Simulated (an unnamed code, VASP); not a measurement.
# What r²SCAN cost for CdF2

The system is a periodic cell of composition CdF2. A relaxation of cell and atoms at the r²SCAN+rVV10 level (6 atoms, 12×12×4 k mesh) finished in 74 min in VASP, with 4 MPI ranks on an Intel Xeon 6975P-C (Granite Rapids).

Starting cell: 6 atoms, edges of 3.287, 3.287 and 9.654 Å, angles of 90°, 90° and 120°, 15.05 Å³ per atom. Relaxation of cell and atoms, run with VASP 6.6.1. Settings: plane waves to 660 eV with PAW (Cd, F); a 12×12×4 k mesh; no spin polarisation. r²SCAN+rVV10 took 74 min with 4 MPI ranks on an Intel Xeon 6975P-C (Granite Rapids). Result: relaxed volume 13.71 Å³/atom, gap 2.47 eV.

The time of r²SCAN+rVV10 includes a first relaxation with PBE, which took 5.3 min.

Starting cell: 6 atoms, space group P-3m1, edges of 2.373, 2.373 and 16.150 Å, angles of 90°, 90° and 120°, 13.13 Å³ per atom. Relaxation of cell and atoms, computed with the unnamed code. Settings: plane waves to 420 eV with PAW; a 9×9×2 k mesh; no spin polarisation; PBEsol. Result: relaxed volume 15.05 Å³/atom, gap 2.37 eV.

Each step of the r²SCAN+rVV10 run was launched with `mpirun -np 4 vasp_std > vasp.out`.

Each time is the wall time of a single run on a host shared with other jobs, which makes it rough. The unnamed code was a development build of December 2026. Gaps are read on the k mesh, which can miss the band edges. The results hold for the settings shown, and need not be converged.
